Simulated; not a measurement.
C8H10 at 7 levels of theory: results, times and hardware

C8H10 has 18 atoms, and is taken here with a charge of +1 and with spin multiplicity 2. A run at the B2PLYP/def2-TZVPP level finished in 22 s, on 8 threads of an Arm Neoverse V2. Every run below took under a minute.

Neighbour distances: C–C 1.38 to 1.48 Å, C–H 1.08 to 1.10 Å. Single points, run with an electronic-structure code. Settings: def2-TZVPP; unrestricted. Hardware for each run: 8 threads of an Arm Neoverse V2.

Method     Energy (hartree)  Wall time  Notes
LDA        −307.75383        3.8 s
PBE-D4     −310.25847        6.5 s
r²SCAN-D4  −310.48337        14 s
B3LYP-D4   −310.69796        11 s
PBE0-D4    −310.29658        12 s
ωB97M-V    −310.51347        26 s
B2PLYP     −310.37396        22 s       8 frozen orbitals

No ratio to PBE-D4 is drawn for the higher levels, because of searches for a lower state.

The B2PLYP run was launched with:
    dft run input.yaml --threads 8 --pin off --max-ram 22528MiB --backend cpu --events-out ev --progress --plain --runs-dir out

Each time is the wall time of a single run on a shared host, where other jobs can slow it. The program was a development build of December 2026, and later builds may differ in speed. Unless noted, its times include a search for a lower state from other starts. The results hold for the settings shown, and need not be converged.
